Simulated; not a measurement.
# Ta2O6 at 8 levels of theory: results, times and hardware

Ta2O6 has 8 atoms, and is taken here as neutral and with spin multiplicity 1. A run at the CCSD(T)/def2-SVP level (148 basis functions) needed 81 s, on 4 threads of an Arm Neoverse V2, building on an earlier run.

Neighbour distances: Ta–Ta 3.01 Å, Ta–O 1.74 to 2.14 Å, O–O 1.49 Å. Single points, computed with an electronic-structure code. Settings: no search from other starts; core potential; started from an earlier run. Each run used 4 threads of an Arm Neoverse V2.

| Method | Basis | Energy (hartree) | Correlation energy (hartree) | HOMO–LUMO gap (eV) | Dipole (D) | Wall time | Notes |
| --- | --- | --- | --- | --- | --- | --- | --- |
| PBE-D4 | def2-TZVP (266 functions) | −565.48711 | – | 0.31 | 9.24 | 4.2 s | also forces |
| B97M-V | def2-TZVP (266 functions) | −565.70504 | – | 0.49 | – | 13 s |  |
| r²SCAN-D4 | def2-TZVP (266 functions) | −565.70063 | – | 0.69 | – | 6.0 s |  |
| PBE0-D4 | def2-TZVP (266 functions) | −565.32476 | – | 2.26 | – | 6.0 s |  |
| ωB97M-V | def2-TZVP (266 functions) | −565.53417 | – | 6.09 | – | 16 s |  |
| B2PLYP | def2-TZVP (266 functions) | −565.32362 | – | – | – | 9.0 s | 6 frozen orbitals |
| MP2 | def2-TZVP (266 functions) | −564.49376 | −2.18524 | – | – | 5.5 s | 6 frozen orbitals |
| CCSD(T) | def2-SVP (148 functions) | −563.45799 | −1.76588 | – | – | 81 s | 6 frozen orbitals |

No ratio to PBE-D4/def2-TZVP is drawn for the higher levels, since the runs differ in settings.

The CCSD(T)/def2-SVP run was launched with `dft run in.yaml --threads 4 --pin off --events-out ev --progress --plain --max-ram 4787MiB`.

Times are wall-clock times, each measured once on a shared host, where other jobs can slow it. The program was a development build of December 2026, and later builds may differ in speed. Results belong to these settings; their convergence is not shown here.
